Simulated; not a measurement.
# The cost of calculations on Si26C27

The system is a supercell of composition Si26C27 with a charge of −2 per cell. A run at the HSE06 level (53 atoms, 1×1×1 shifted k mesh) needed 21 s, on one NVIDIA H100 GPU and 4 threads of an AMD EPYC 7R13 (Zen 3), building on an earlier run. Every run below took under a minute.

Cell: 53 atoms, edges of 9.291 Å, angles of 60°, 10.70 Å³ per atom. Single points with forces, computed with an electronic-structure code. Settings: spin-polarised; total moment held. Hardware for each run: one NVIDIA H100 GPU and 4 threads of an AMD EPYC 7R13 (Zen 3).
- PBE (plane waves to 420 eV with PAW (an earlier set); 2×2×2 shifted mesh; started from an earlier run; also populations, field gradients and analysis of states): 7.6 s; gap 0.22 eV, largest force 0.006 eV/Å, net moment 2.00 μB
- r²SCAN (plane waves to 500 eV with PAW (an earlier set); 2×2×2 shifted mesh): 3.6 s; gap 0.24 eV, largest force 0.154 eV/Å, net moment 2.00 μB
- HSE06 (plane waves to 420 eV with PAW (an earlier set); 1×1×1 shifted mesh; started from an earlier run; also populations, field gradients and analysis of states): 21 s; largest force 1.259 eV/Å

No ratio to PBE is drawn for r²SCAN or HSE06, since the runs differ in settings. At one k point in this cell, the results of HSE06 may be off.

Times are wall-clock times, each measured once on a host shared with other jobs, which makes it rough. Other jobs may have used the GPU too. The times of the program are those of a development build of December 2026. With spin, its times can include a search for a lower state. Gaps lie between the cell's highest filled and lowest empty level on the k mesh. The 1×1×1 mesh is coarse, and a denser one would cost more. The results hold for the settings shown, and need not be converged.
